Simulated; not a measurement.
# How long does r²SCAN take for VH?

The system is a crystal of composition VH. A relaxation of cell and atoms at the r²SCAN level (2 atoms, 8×8×8 k mesh) finished in 19 s, on 1 thread of a virtual AMD Turin (Zen 5). Every run below took under a minute.

Starting cell: 2 atoms, space group F-43m, edges of 2.830 Å, angles of 60°, 8.01 Å³ per atom. Relaxations of cell and atoms, computed with an electronic-structure code. Settings: an 8×8×8 k mesh.

| Method | Basis | Relaxed volume (Å³/atom) | Gap (eV) | Net moment (μB) | Wall time | Hardware | Notes |
| --- | --- | --- | --- | --- | --- | --- | --- |
| PBE | PAW, 420 eV | 8.43 | none | – | 1.7 s | 1 thread, Intel Xeon 6975P-C (Granite Rapids) | no spin polarisation |
| r²SCAN | PAW, 500 eV | 8.29 | none | 0.25 | 19 s | 1 thread, virtual AMD Turin (Zen 5) | spin-polarised; also populations |

No ratio is drawn from the two times, since the runs differ in hardware and settings.

The r²SCAN run was launched with `dft run input.yaml --threads 1 --pin off --max-ram 3072MiB --backend cpu --events-out ev --progress --plain --runs-dir out`.

Times are wall-clock times, each measured once on a shared host, where other jobs can slow it. The program was a development build of December 2026, and later builds may differ in speed. Some runs may not have reached the lowest state. Results belong to these settings; their convergence is not shown here.
